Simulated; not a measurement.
# Timings for In15AlN16: PBEsol and HSE06

The system is a periodic cell of composition In15AlN16. A run at the HSE06 level (96 atoms, 1×1×1 k mesh) finished in 40 s, on one NVIDIA GB200 GPU and 8 threads of an Arm Neoverse V2. Every run below took under a minute.

Cell: 96 atoms, space group Pm, edges of 10.517, 12.158 and 11.344 Å, angles of 90°, 15.11 Å³ per atom. Single point with forces, populations and analysis of states, computed with an electronic-structure code. Settings: plane waves to 420 eV with PAW; a 1×1×1 k mesh; no spin polarisation. HSE06 took 40 s on one NVIDIA GB200 GPU and 8 threads of an Arm Neoverse V2. Result: gap 0.95 eV, largest force 0.120 eV/Å.

Starting cell: 96 atoms, space group P1, edges of 10.535, 12.164 and 11.340 Å, angles of 90°, 15.14 Å³ per atom. Relaxation of the atoms and part of the cell, computed with an electronic-structure code. Further output: populations. Settings: plane waves to 420 eV with PAW; a 1×1×1 shifted k mesh; no spin polarisation; symmetry off. PBEsol took 6.1 s on one NVIDIA GB200 GPU and 8 threads of an Arm Neoverse V2. Result: relaxed volume 15.11 Å³/atom, gap 1.29 eV.

The HSE06 run was launched with `dft run in.yaml --threads 8 --pin off --max-ram 118750MiB --runs-dir r --events-out ev --progress --plain --backend cuda --devices 0, --max-vram 170GiB`.

Times are wall-clock times, each measured once on a host shared with other jobs, which makes it rough. Other jobs may have used the GPU too. The times of the program are those of a development build of December 2026. Gaps are read on the k mesh, which can miss the band edges. Results belong to these settings; their convergence is not shown here.
